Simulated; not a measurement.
# What PBE and CCSD(T) cost for CH3NSSi

CH3NSSi has 7 atoms, and is taken here as neutral and with spin multiplicity 1. A run at the CCSD(T)/def2-TZVPP level (188 basis functions) took 53 s, on 2 threads of an Arm Neoverse V2. Every run below took under a minute.

Neighbour distances include: Si–S 2.54 Å, C–S 1.87 Å, Si–N 1.83 Å, C–N 1.24 Å. Single points, computed with an electronic-structure code. Settings: def2-TZVPP (188 functions). Each run used 2 threads of an Arm Neoverse V2.
- PBE-D4: 2.4 s; energy −781.92193 hartree
- r²SCAN-D4: 5.0 s; energy −782.23514 hartree
- B3LYP-D4: 3.0 s; energy −782.39279 hartree
- PBE0-D4: 3.3 s; energy −781.97581 hartree, HOMO–LUMO gap 4.89 eV
- ωB97M-V: 11 s; energy −782.26857 hartree
- CCSD(T) (12 frozen orbitals): 53 s; energy −781.22973 hartree, correlation energy −0.71609 hartree

On like hardware and at like settings, r²SCAN-D4 took about 2.1 times as long as PBE-D4, ωB97M-V about 4.4 times and CCSD(T) about 22 times.

The CCSD(T) run was launched with `dft run in.yaml --threads 2 --pin off --events-out ev --progress --plain --max-ram 4352MiB`.

Times are wall-clock times, each measured once on a host shared with other jobs, which makes it rough. The program was a development build of December 2026, and later builds may differ in speed. Unless noted, its times include a search for a lower state from other starts. The results hold for the settings shown, and need not be converged.
